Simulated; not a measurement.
# How long does CCSD(T) take for CH2BO?

CH2BO has 5 atoms, and is taken here as neutral and with spin multiplicity 2. A run at the CCSD(T)/def2-TZVPP level (121 basis functions) finished in 26 s, on 2 threads of an Arm Neoverse V2. Every run below took under a minute.

Neighbour distances: C–O 1.46 Å, B–C 1.34 Å, O–H 0.97 Å. Single points, run with an electronic-structure code. Settings: def2-TZVPP (121 functions); unrestricted. Each one ran with 2 threads of an Arm Neoverse V2.
- PBE-D4: 2.9 s; energy −138.98391 hartree
- r²SCAN-D4: 5.0 s; energy −139.07357 hartree
- B3LYP-D4: 2.8 s; energy −139.15757 hartree
- PBE0-D4: 2.5 s; energy −138.98510 hartree
- ωB97M-V: 8.0 s; energy −139.09504 hartree
- CCSD(T) (3 frozen orbitals): 26 s; energy −138.86629 hartree, correlation energy −0.50401 hartree

No ratio to PBE-D4 is drawn for the higher levels, because of different settings or searches for a lower state. ⟨S²⟩ of the unrestricted determinant reaches 1.36, against 0.75 for a pure spin state. The T1 diagnostic reaches 0.065, so coupled cluster is less dependable here than usual.

The CCSD(T) run was launched with `dft run in.yaml --threads 2 --pin off --events-out ev --progress --plain --max-ram 4352MiB`.

Each time is the wall time of a single run on a shared host, where other jobs can slow it. The program was a development build of December 2026, and later builds may differ in speed. Unless noted, its times include a search for a lower state from other starts. The results hold for the settings shown, and need not be converged.
